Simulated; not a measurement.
# What r²SCAN and CCSD(T) cost for C5H3NO3

C5H3NO3 (SMILES O=Cc1coc(C=O)n1) has 12 atoms, and is taken here as neutral and with spin multiplicity 1. A run at the CCSD(T)/def2-SVP level (141 basis functions) took 1.9 min, on 2 threads of an Intel Xeon at 2.5 GHz (Skylake/Cascade Lake). Every run below took under five minutes.

Neighbour distances: C–O 1.21 to 1.36 Å, C–N 1.30 to 1.38 Å, C–C 1.38 to 1.48 Å, C–H 1.09 to 1.12 Å. Single points, run with an electronic-structure code. Each run used 2 threads of an Intel Xeon at 2.5 GHz (Skylake/Cascade Lake).

| Method | Basis | Energy (hartree) | Correlation energy (hartree) | Wall time | Notes |
| --- | --- | --- | --- | --- | --- |
| MP2 | def2-TZVPP (321 functions) | −471.91249 | −1.64660 | 43 s | 9 frozen orbitals |
| CCSD(T) | def2-SVP (141 functions) | −471.12776 | −1.41241 | 1.9 min | 9 frozen orbitals |

No ratio is drawn from the two times, since the runs differ in settings.

Another geometry was used too. Neighbour distances: C–O 1.20 to 1.35 Å, C–N 1.30 to 1.36 Å, C–C 1.38 to 1.46 Å, C–H 1.07 to 1.10 Å. Single point, run with an electronic-structure code. Settings: def2-SVP (141 functions); no search from other starts. r²SCAN-D4 took 5.4 s on 2 threads of an Intel Xeon at 2.5 GHz (Skylake/Cascade Lake). Result: energy −472.11921 hartree, HOMO–LUMO gap 3.19 eV.

The CCSD(T)/def2-SVP run was launched with `dft run input.yaml --threads 2 --pin off --max-ram 5220MiB --events-out events.jsonl --progress --plain --runs-dir runs`.

Each time is the wall time of a single run on a host shared with other jobs, which makes it rough. The times of the program are those of a development build of December 2026. Unless noted, its times include a search for a lower state from other starts. The results hold for the settings shown, and need not be converged.
